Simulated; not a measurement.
# How long does MP2 take for In4P4H16?

In4P4H16 has 24 atoms, and is taken here as neutral and with spin multiplicity 1. A run at the MP2/def2-SVP level (256 basis functions) finished in 18 s, on 4 threads of an Arm Neoverse V1, building on an earlier run. Every run below took under five minutes.

Neighbour distances: In–P 2.65 Å, In–H 1.73 to 1.74 Å, P–H 1.43 Å. Single points, run with an electronic-structure code. Settings: no search from other starts; core potential; started from an earlier run. Each one ran with 4 threads of an Arm Neoverse V1.
- PBE-D4 (def2-TZVP, 444 functions): 17 s; energy −2135.00599 hartree, HOMO–LUMO gap 4.68 eV
- B97M-V (def2-TZVP, 444 functions): 79 s; energy −2135.32207 hartree, HOMO–LUMO gap 5.13 eV
- r²SCAN-D4 (def2-TZVP, 444 functions): 34 s; energy −2135.82578 hartree, HOMO–LUMO gap 5.21 eV
- BHLYP-D4 (def2-TZVP, 444 functions): 42 s; energy −2135.34423 hartree, HOMO–LUMO gap 8.08 eV
- PBE0-D4 (def2-TZVP, 444 functions; also forces): 52 s; energy −2135.14052 hartree, HOMO–LUMO gap 6.44 eV, dipole 0.01 D
- MP2 (def2-SVP, 256 functions; 36 frozen orbitals): 18 s; energy −2129.57738 hartree, correlation energy −0.90442 hartree

No ratio to PBE-D4/def2-TZVP is drawn for the higher levels, because of different settings or a start from an earlier run.

The MP2/def2-SVP run was launched with `dft run in.yaml --threads 4 --pin off --events-out ev --progress --plain --max-ram 6963MiB`.

Each time is the wall time of a single run on a shared host, where other jobs can slow it. The program was a development build of December 2026, and later builds may differ in speed. The results hold for the settings shown, and need not be converged.
